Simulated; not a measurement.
# C6H6O3: results and run times by method

C6H6O3 has 15 atoms, and is taken here with a charge of +1 and with spin multiplicity 2. A run at the CCSD(T)/def2-TZVPP level (363 basis functions) finished in 4.7 min, on one NVIDIA H100 GPU and 2 threads of an AMD EPYC 7R13 (Zen 3). Every run below took under five minutes.

Neighbour distances: C–O 1.21 to 1.42 Å, C–C 1.36 to 1.46 Å, C–H 1.08 to 1.09 Å. Single points, computed with an electronic-structure code. Settings: unrestricted. Each one ran with one NVIDIA H100 GPU and 2 threads of an AMD EPYC 7R13 (Zen 3).

| Method | Basis | Energy (hartree) | Correlation energy (hartree) | Wall time | Notes |
| --- | --- | --- | --- | --- | --- |
| PBE-D4 | def2-TZVPP (363 functions) | −457.24936 | – | 30 s |  |
| r²SCAN-D4 | def2-TZVPP (363 functions) | −457.52533 | – | 23 s |  |
| B3LYP-D4 | def2-TZVPP (363 functions) | −457.77935 | – | 15 s |  |
| PBE0-D4 | def2-TZVPP (363 functions) | −457.25403 | – | 15 s |  |
| ωB97M-V | def2-TZVPP (363 functions) | −457.60650 | – | 28 s |  |
| B2PLYP | def2-TZVPP (363 functions) | −457.40960 | – | 17 s | 9 frozen orbitals |
| MP2 | def2-QZVPP (693 functions) | −456.87499 | −1.68836 | 17 s | 9 frozen orbitals |
| CCSD(T) | def2-TZVPP (363 functions) | −456.85690 | −1.69018 | 4.7 min | 9 frozen orbitals |

No ratio to PBE-D4/def2-TZVPP is drawn for the higher levels, because of different settings or searches for a lower state.

The CCSD(T)/def2-TZVPP run was launched with `dft run in.yaml --threads 2 --pin off --events-out ev --progress --plain --max-ram 32768MiB --backend cuda --devices 0, --max-vram 18GiB`.

Each time is the wall time of a single run on a host shared with other jobs, which makes it rough. Other jobs may have used the GPU too. The times of the program are those of a development build of December 2026. Unless noted, its times include a search for a lower state from other starts. The results hold for the settings shown, and need not be converged.
